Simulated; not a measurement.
# How long does MP2 take for VHO2Cl2?

VHO2Cl2 has 6 atoms, and is taken here with a charge of +1 and with spin multiplicity 2. A run at the MP2/cc-pVDZ level (112 basis functions) finished in 5.5 min, on 1 thread of an Arm Neoverse V2.

Neighbour distances: V–Cl 2.14 Å, V–O 1.54 to 1.74 Å, O–H 0.96 Å. Single points, computed with an electronic-structure code. Settings: unrestricted.
- HF (cc-pVDZ, 112 functions): 7.6 min on 1 thread of an Arm Neoverse V2; energy −2011.88996 hartree
- B3LYP (6-31G*, 106 functions): 2.0 min on 1 thread of an Arm Neoverse N1; energy −2015.16060 hartree
- MP2 (cc-pVDZ, 112 functions; 17 frozen orbitals): 5.5 min on 1 thread of an Arm Neoverse V2; energy −2012.84066 hartree, correlation energy −0.95071 hartree

No ratio to HF/cc-pVDZ is drawn for B3LYP/6-31G* or MP2/cc-pVDZ, because of different hardware or settings or searches for a lower state. ⟨S²⟩ of the unrestricted determinant reaches 2.19, against 0.75 for a pure spin state.

The MP2/cc-pVDZ run was launched with `dft run run.yaml --threads 1 --pin off --max-ram 2610MiB --events-out events.jsonl --progress --plain --runs-dir runs`.

Each time is the wall time of a single run on a shared host, where other jobs can slow it. The program was a development build of December 2026, and later builds may differ in speed. Unless noted, its times include a search for a lower state from other starts. The results hold for the settings shown, and need not be converged.
